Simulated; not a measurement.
GeF3 at 11 levels of theory: results, times and hardware

GeF3 has 4 atoms, and is taken here as neutral and with spin multiplicity 4, which need not be its ground state. A run at the CCSDT(Q)/cc-pVDZ level (69 basis functions) needed 1.7 min, on one NVIDIA H100 GPU and 2 threads of an AMD EPYC 7R13 (Zen 3). Every run below took under five minutes.

Neighbour distances: Ge–F 1.72 Å. Single points, computed with an electronic-structure code. Settings: cc-pVDZ (69 functions).

Method    Energy (hartree)  Correlation energy (hartree)  Dipole (D)  Wall time  Hardware                                            Notes
PBE       −2375.63111       –                             –           24 s       1 thread, AMD EPYC 7R13 (Zen 3)                     unrestricted
r²SCAN    −2376.08191       –                             0.66        2.1 min    1 thread, AMD EPYC 7R13 (Zen 3)                     unrestricted; also forces
HF        −2373.36580       –                             –           25 s       1 thread, AMD EPYC 7R13 (Zen 3)                     unrestricted
B3LYP     −2376.23836       –                             –           38 s       1 thread, AMD EPYC 7R13 (Zen 3)                     unrestricted
r²SCAN0   −2376.00028       –                             –           16 s       1 thread, AMD EPYC 7R13 (Zen 3)                     unrestricted
ωB97M-V   −2375.99728       –                             1.40        41 s       1 thread, AMD EPYC 7R13 (Zen 3)                     unrestricted; also forces
B2PLYP    −2375.54624       –                             –           23 s       1 thread, AMD EPYC 7R13 (Zen 3)                     17 frozen orbitals; unrestricted
RPA@PBE   −2374.27521       −1.06159                      –           37 s       1 thread, AMD EPYC 7R13 (Zen 3)                     17 frozen orbitals; unrestricted
BCCD(T)   −2373.98334       −0.62390                      –           3.2 min    1 thread, AMD EPYC 7R13 (Zen 3)                     17 frozen orbitals; restricted open-shell
CCSDT(Q)  −2373.98934       −0.62350                      –           1.7 min    1 × NVIDIA H100 + 2 threads, AMD EPYC 7R13 (Zen 3)  17 frozen orbitals; unrestricted

No ratio to PBE is drawn for the higher levels, because of different hardware or settings or searches for a lower state. The T1 diagnostic reaches 0.054, so coupled cluster is less dependable here than usual.

Neighbour distances: Ge–F 1.72 Å. Single points, computed with an electronic-structure code. Settings: def2-SVPD (107 functions); unrestricted. Hardware for each run: 1 thread of an Arm Neoverse V2.

Method  Energy (hartree)  Correlation energy (hartree)  Wall time  Notes
PBE     −2375.19118       –                             2.2 min
MP2     −2373.65074       −0.74290                      98 s       12 frozen orbitals

No cost ratio is given, because of searches for a lower state.

The CCSDT(Q)/cc-pVDZ run was launched with:
    dft run in.yaml --threads 2 --pin off --events-out ev --progress --plain --max-ram 24576MiB --backend cuda --devices 0, --max-vram 18GiB

Times are wall-clock times, each measured once on a host shared with other jobs, which makes it rough. Other jobs may have used the GPU too. The program was a development build of December 2026, and later builds may differ in speed. Unless noted, its times include a search for a lower state from other starts. The results hold for the settings shown, and need not be converged.
